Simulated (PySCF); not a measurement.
# C4H9Ga at 2 levels of theory: results, times and hardware

C4H9Ga (SMILES CC1C[CH]1[GaH2]) has 14 atoms, and is taken here as neutral and with spin multiplicity 1. An NMR calculation at the PBE0/pcSseg-1 level (154 basis functions) took 13 s in PySCF, on 1 thread of an Arm Neoverse V1. Every run below took under a minute.

Neighbour distances: Ga–C 2.00 Å, C–C 1.49 to 1.52 Å, Ga–H 1.58 Å, C–H 1.08 to 1.09 Å. NMR calculations, computed with PySCF 2.14.0 (with in-house routines). Settings: pcSseg-1 (154 functions); density fitting. Hardware for each run: 1 thread of an Arm Neoverse V1.

| Method | Mean C shielding (ppm) | Mean H shielding (ppm) | HOMO–LUMO gap (eV) | Wall time | Notes |
| --- | --- | --- | --- | --- | --- |
| PW91 | 163.1 | 29.36 | 4.15 | 15 s | continuum solvent, dichloromethane |
| PBE0 | 170.6 | 29.54 | 6.01 | 13 s |  |

No cost ratio is given, since the runs differ in settings.

Times are wall-clock times, each measured once on a host shared with other jobs, which makes it rough. Results belong to these settings; their convergence is not shown here.
